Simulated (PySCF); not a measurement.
# Timings for C6H6O3: WP04 and B3LYP

C6H6O3 (SMILES CC(=O)Oc1ccoc1) has 15 atoms, and is taken here as neutral and with spin multiplicity 1. A run at the B3LYP/def2-SVP level (156 basis functions) needed 5.2 s in PySCF, on 1 thread of an AMD EPYC 9R45 (Zen 5).

Neighbour distances: C–O 1.20 to 1.37 Å, C–C 1.36 to 1.51 Å, C–H 1.07 to 1.09 Å. NMR calculation, computed with PySCF 2.14.0 (with in-house routines). Settings: pcSseg-1 (183 functions); density fitting; continuum solvent, benzene. WP04 took 14 s on 1 thread of an AMD EPYC 9R45 (Zen 5). Result: mean C shielding 49.9 ppm, mean H shielding 27.10 ppm, HOMO–LUMO gap 5.32 eV.

The geometry is the same as above. Single point, computed with PySCF 2.14.0 (with in-house routines). Settings: def2-SVP (156 functions); density fitting; continuum solvent, benzene. B3LYP took 5.2 s on 1 thread of an AMD EPYC 9R45 (Zen 5). Result: energy −457.56436 hartree, HOMO–LUMO gap 6.11 eV, dipole 2.55 D.

Times are wall-clock times, each measured once on a host shared with other jobs, which makes it rough. Results belong to these settings; their convergence is not shown here.
